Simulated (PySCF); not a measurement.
# The cost of calculations on C6H10OSi

C6H10OSi (SMILES CC#C[SiH]1CCCO1) has 18 atoms, and is taken here as neutral and with spin multiplicity 1. An NMR calculation at the PBE0/pcSseg-1 level (193 basis functions) took 28 s in PySCF, on 1 thread of an Arm Neoverse V1. Every run below took under a minute.

Neighbour distances include: Si–O 1.64 Å, Si–C 1.85 to 1.91 Å, C–O 1.41 Å, C–C 1.21 to 1.53 Å. NMR calculations, computed with PySCF 2.14.0 (with in-house routines). Settings: density fitting.
- OPBE (6-31G, 96 functions; continuum solvent, acetone): 21 s on 1 thread of an AMD EPYC 7R13 (Zen 3); mean C shielding 151.7 ppm, mean H shielding 30.21 ppm, HOMO–LUMO gap 5.48 eV
- PBE0 (pcSseg-1, 193 functions; also field gradients): 28 s on 1 thread of an Arm Neoverse V1; mean C shielding 133.4 ppm, mean H shielding 29.21 ppm, HOMO–LUMO gap 7.54 eV

No ratio is drawn from the two times, since the runs differ in hardware and settings.

Each time is the wall time of a single run on a shared host, where other jobs can slow it. The results hold for the settings shown, and need not be converged.
